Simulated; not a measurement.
# Cu5Te4 at 3 levels of theory: results, times and hardware

Cu5Te4 has 9 atoms, and is taken here with a charge of −1 and with spin multiplicity 1. A run at the PBE0-D4/def2-SVP level (259 basis functions) finished in 39 s, on 4 threads of an Arm Neoverse V1, building on an earlier run. Every run below took under a minute.

Neighbour distances: Te–Te 2.87 to 2.96 Å, Cu–Te 2.51 to 2.81 Å, Cu–Cu 2.30 to 2.61 Å. Single points, computed with an electronic-structure code. Settings: def2-SVP (259 functions); no search from other starts; core potential; started from an earlier run. Each one ran with 4 threads of an Arm Neoverse V1.

| Method | Energy (hartree) | HOMO–LUMO gap (eV) | Wall time | Notes |
| --- | --- | --- | --- | --- |
| PBE-D4 | −9272.76194 | 1.00 | 15 s | also forces |
| r²SCAN-D4 | −9274.36665 | 1.23 | 31 s |  |
| PBE0-D4 | −9272.82075 | 2.62 | 39 s |  |

No ratio to PBE-D4 is drawn for r²SCAN-D4 or PBE0-D4, since the runs differ in settings.

The PBE0-D4 run was launched with `dft run in.yaml --threads 4 --pin off --events-out ev --progress --plain --max-ram 6963MiB`.

Times are wall-clock times, each measured once on a host shared with other jobs, which makes it rough. The program was a development build of December 2026, and later builds may differ in speed. The results hold for the settings shown, and need not be converged.
